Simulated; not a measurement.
How long does CCSD(T) take for Li7?

Li7 has 7 atoms, and is taken here as neutral and with spin multiplicity 2. A run at the CCSD(T)/def2-TZVPP level (133 basis functions) finished in 38 s, on 4 threads of an Arm Neoverse V1, building on an earlier run.

Neighbour distances: Li–Li 2.85 to 3.03 Å. Single points, run with an electronic-structure code. Settings: unrestricted; no search from other starts; started from an earlier run. Hardware for each run: 4 threads of an Arm Neoverse V1.

Method   Basis                       Energy (hartree)  Correlation energy (hartree)  Dipole (D)  Wall time  Notes
PBE      def2-TZVP (98 functions)    −52.45900         –                             0.34        1.6 s      also forces
r²SCAN   def2-TZVP (98 functions)    −52.57494         –                             –           6.5 s
BHLYP    def2-TZVP (98 functions)    −52.58050         –                             –           1.6 s
PBE0     def2-TZVP (98 functions)    −52.48693         –                             –           1.6 s
B2PLYP   def2-TZVP (98 functions)    −52.54367         –                             –           2.7 s      no frozen orbitals
CCSD(T)  def2-TZVPP (133 functions)  −52.49681         −0.37351                      –           38 s       no frozen orbitals

No ratio to PBE/def2-TZVP is drawn for the higher levels, since the runs differ in settings. ⟨S²⟩ of the unrestricted determinant reaches 1.77, against 0.75 for a pure spin state. The T1 diagnostic reaches 0.083, so coupled cluster is less dependable here than usual.

The CCSD(T)/def2-TZVPP run was launched with:
    dft run in.yaml --threads 4 --pin off --events-out ev --progress --plain --max-ram 3916MiB

Times are wall-clock times, each measured once on a host shared with other jobs, which makes it rough. The times of the program are those of a development build of December 2026. Results belong to these settings; their convergence is not shown here.
